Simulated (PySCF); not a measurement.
# Timings for C4H6N: M06-2X and PBE0

C4H6N (SMILES CCC=C=[N-]) has 11 atoms, and is taken here with a charge of −1 and with spin multiplicity 1. A run at the PBE0-D3(BJ)/ma-def2-TZVP level (211 basis functions) finished in 9.3 s in PySCF, on 1 thread of an Intel Xeon Platinum 8488C (Sapphire Rapids). Every run below took under a minute.

Neighbour distances: C–N 1.19 Å, C–C 1.38 to 1.54 Å, C–H 1.10 to 1.11 Å. Single points, computed with PySCF 2.14.0 (with in-house routines). Settings: ma-def2-TZVP (211 functions); density fitting. Hardware for each run: 1 thread of an Intel Xeon Platinum 8488C (Sapphire Rapids).

| Method | Energy (hartree) | HOMO–LUMO gap (eV) | Wall time |
| --- | --- | --- | --- |
| M06-2X | −210.75454 | 3.61 | 23 s |
| PBE0-D3(BJ) | −210.59783 | 2.59 | 9.3 s |

No ratio is drawn from the two times, since the runs differ in settings. The highest filled level lies above zero in at least one run, where the extra charge is then held only by the finite basis.

Times are wall-clock times, each measured once on a host shared with other jobs, which makes it rough. Results belong to these settings; their convergence is not shown here.
